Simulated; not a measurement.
# What r²SCAN and CCSD(T) cost for C5H5Cl2FO

C5H5Cl2FO (SMILES O=C1CC(F)(C(Cl)Cl)C1) has 14 atoms, and is taken here as neutral and with spin multiplicity 1. A run at the CCSD(T)/def2-SVP level (159 basis functions) took 59 s, on 4 threads of an Arm Neoverse V1.

Neighbour distances include: C–Cl 1.79 to 1.80 Å, C–F 1.38 Å, C–O 1.20 Å, C–C 1.53 to 1.56 Å. Single points, run with an electronic-structure code. Hardware for each run: 4 threads of an Arm Neoverse V1.

| Method | Basis | Energy (hartree) | Correlation energy (hartree) | Wall time | Notes |
| --- | --- | --- | --- | --- | --- |
| MP2 | def2-TZVPP (371 functions) | −1287.34748 | −1.66605 | 14 s | 17 frozen orbitals |
| CCSD(T) | def2-SVP (159 functions) | −1286.34026 | −1.40630 | 59 s | 17 frozen orbitals |

No cost ratio is given, since the runs differ in settings.

Another geometry was used too. Neighbour distances include: C–Cl 1.77 to 1.78 Å, C–F 1.38 Å, C–O 1.19 Å, C–C 1.52 to 1.54 Å. Single point, computed with an electronic-structure code. Settings: def2-SVP (159 functions); no search from other starts. r²SCAN-D4 took 2.3 s on 4 threads of an Arm Neoverse V1. Result: energy −1288.16338 hartree.

The CCSD(T)/def2-SVP run was launched with `dft run input.yaml --threads 4 --pin off --max-ram 7830MiB --events-out events.jsonl --progress --plain --runs-dir runs`.

Each time is the wall time of a single run on a host shared with other jobs, which makes it rough. The times of the program are those of a development build of December 2026. Unless noted, its times include a search for a lower state from other starts. The results hold for the settings shown, and need not be converged.
